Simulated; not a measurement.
# How long does CCSD(T) take for CH7AsN2?

CH7AsN2 (SMILES C[As](N)N) has 11 atoms, and is taken here as neutral and with spin multiplicity 1. A run at the CCSD(T)/def2-TZVPP level (239 basis functions) took 2.8 min, on 4 threads of an Arm Neoverse V2.

Neighbour distances: As–N 1.85 to 1.86 Å, C–As 1.95 Å, N–H 1.01 Å, C–H 1.09 Å. Single points, computed with an electronic-structure code. Each one ran with 4 threads of an Arm Neoverse V2.

| Method | Basis | Energy (hartree) | Correlation energy (hartree) | HOMO–LUMO gap (eV) | Dipole (D) | Wall time | Notes |
| --- | --- | --- | --- | --- | --- | --- | --- |
| BLYP-D4 | def2-TZVPP (239 functions) | −2387.77951 | – | 5.19 | – | 2.0 s |  |
| revPBE-D4 | def2-TZVPP (239 functions) | −2387.57907 | – | 5.31 | – | 1.9 s |  |
| B97M-V | def2-TZVPP (239 functions) | −2387.34855 | – | 5.83 | – | 8.5 s |  |
| r²SCAN-D4 | def2-TZVPP (239 functions) | −2387.68485 | – | 5.91 | 1.47 | 4.4 s | also forces |
| CAM-B3LYP-D4 | def2-TZVPP (239 functions) | −2387.83535 | – | 9.61 | – | 3.4 s |  |
| HSE06-D4 | def2-TZVPP (239 functions) | −2387.32863 | – | 6.61 | – | 3.1 s |  |
| PBE0-D4 | def2-TZVPP (239 functions) | −2387.33571 | – | 7.38 | – | 2.8 s |  |
| B2PLYP | def2-TZVPP (239 functions) | −2387.28066 | – | – | – | 5.5 s | 12 frozen orbitals |
| MP2 | def2-QZVPP (470 functions) | −2386.38223 | −1.21096 | – | – | 23 s | 12 frozen orbitals |
| RPA@PBE | def2-TZVPP (239 functions) | −2386.47235 | −1.40921 | – | – | 5.5 s | 12 frozen orbitals |
| CCSD(T) | def2-TZVPP (239 functions) | −2386.06871 | −0.95066 | – | – | 2.8 min | 12 frozen orbitals |

At the same numerical settings on the same kind of machine, B2PLYP/def2-TZVPP took about 2.8 times as long as BLYP-D4/def2-TZVPP, RPA@PBE/def2-TZVPP about 2.8 times and CCSD(T)/def2-TZVPP about 87 times. No ratio to BLYP-D4/def2-TZVPP is drawn for r²SCAN-D4/def2-TZVPP or MP2/def2-QZVPP, since the runs differ in settings.

Times are wall-clock times, each measured once on a shared host, where other jobs can slow it. The times of the program are those of a development build of December 2026. Unless noted, its times include a search for a lower state from other starts. The results hold for the settings shown, and need not be converged.
